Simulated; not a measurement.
# Timings for CH2MgSi: r²SCAN, PBE0 and more

CH2MgSi (SMILES C#[Si][MgH]) has 5 atoms, and is taken here as neutral and with spin multiplicity 1. A geometry optimisation at the PBE0-D4/def2-TZVP level (112 basis functions) needed 25 s, on 2 threads of an Arm Neoverse V2.

Neighbour distances: Mg–Si 2.49 Å, Si–C 1.70 Å, Mg–H 1.67 Å, C–H 1.08 Å. Single points, run with an electronic-structure code. Each run used 2 threads of an Arm Neoverse V1.
- r²SCAN-D4 (def2-SVP, 60 functions; no search from other starts): 0.92 s; energy −528.46369 hartree
- HF (STO-3G, 25 functions): 0.08 s; energy −521.03168 hartree

No ratio is drawn from the two times, since the runs differ in settings.

Neighbour distances at the start: Mg–Si 2.47 Å, Si–C 1.70 Å, Mg–H 1.66 Å, C–H 1.07 Å. Geometry optimisation, run with an electronic-structure code. Settings: def2-TZVP (112 functions). PBE0-D4 took 25 s on 2 threads of an Arm Neoverse V2. Result: energy −528.54067 hartree, dipole 0.46 D.

The PBE0-D4/def2-TZVP run was launched with `dft run in.yaml --threads 2 --pin off --events-out ev --progress --plain --max-ram 4352MiB`.

Times are wall-clock times, each measured once on a shared host, where other jobs can slow it. The times of the program are those of a development build of December 2026. Unless noted, its times include a search for a lower state from other starts. The results hold for the settings shown, and need not be converged.
